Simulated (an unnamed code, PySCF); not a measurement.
# The cost of calculations on C4H4B2ClF

C4H4B2ClF (SMILES FC1=CBC=C(Cl)B1) has 12 atoms, and is taken here as neutral and with spin multiplicity 1.

Neighbour distances include: C–Cl 1.74 Å, C–F 1.36 Å, C–C 1.34 to 1.35 Å, B–C 1.55 to 1.56 Å. Single points, computed with the unnamed code. Hardware for each run: 4 threads of an Arm Neoverse V1.

| Method | Basis | Energy (hartree) | Wall time | Notes |
| --- | --- | --- | --- | --- |
| r²SCAN-D4 | def2-SVP (136 functions) | −763.95779 | 1.8 s | no search from other starts |
| HF | STO-3G (48 functions) | −753.27606 | 0.20 s |  |

No ratio is drawn from the two times, since the runs differ in settings.

Neighbour distances include: C–Cl 1.74 Å, C–F 1.36 Å, C–C 1.34 to 1.35 Å, B–C 1.55 to 1.56 Å. NMR calculation with field gradients and a triplet excitation, computed with PySCF 2.14.0 (with in-house routines). Settings: pcSseg-1 (163 functions); density fitting; PBE0. Result: mean C shielding 19.8 ppm, mean H shielding 25.09 ppm, HOMO–LUMO gap 3.48 eV.

The r²SCAN-D4/def2-SVP run was launched with `dft run input.yaml --threads 4 --pin off --max-ram 7830MiB --events-out events.jsonl --progress --plain --runs-dir runs`.

Times are wall-clock times, each measured once on a shared host, where other jobs can slow it. The times of the unnamed code are those of a development build of December 2026. Unless noted, its times include a search for a lower state from other starts. Results belong to these settings; their convergence is not shown here.
